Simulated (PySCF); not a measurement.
The cost of calculations on CH4LiSe

CH4LiSe has 7 atoms, and is taken here with a charge of +1 and with spin multiplicity 1. A run at the M06/def2-TZVPP level (154 basis functions) finished in 13 s in PySCF, on 1 thread of an Intel Xeon Platinum 8259CL (Cascade Lake). Every run below took under a minute.

Neighbour distances: C–Se 1.95 Å, Li–Se 2.51 Å, Se–H 1.47 Å, C–H 1.10 Å. Single points, run with PySCF 2.14.0 (with in-house routines). Settings: density fitting. Each one ran with 1 thread of an Intel Xeon Platinum 8259CL (Cascade Lake).

Method  Basis                       Energy (hartree)  HOMO–LUMO gap (eV)  Wall time
M06     def2-TZVPP (154 functions)  −2449.30140       5.31                13 s
M06-2X  def2-TZVP (117 functions)   −2449.39927       7.78                7.9 s

No ratio is drawn from the two times, since the runs differ in settings.

Times are wall-clock times, each measured once on a host shared with other jobs, which makes it rough. The results hold for the settings shown, and need not be converged.
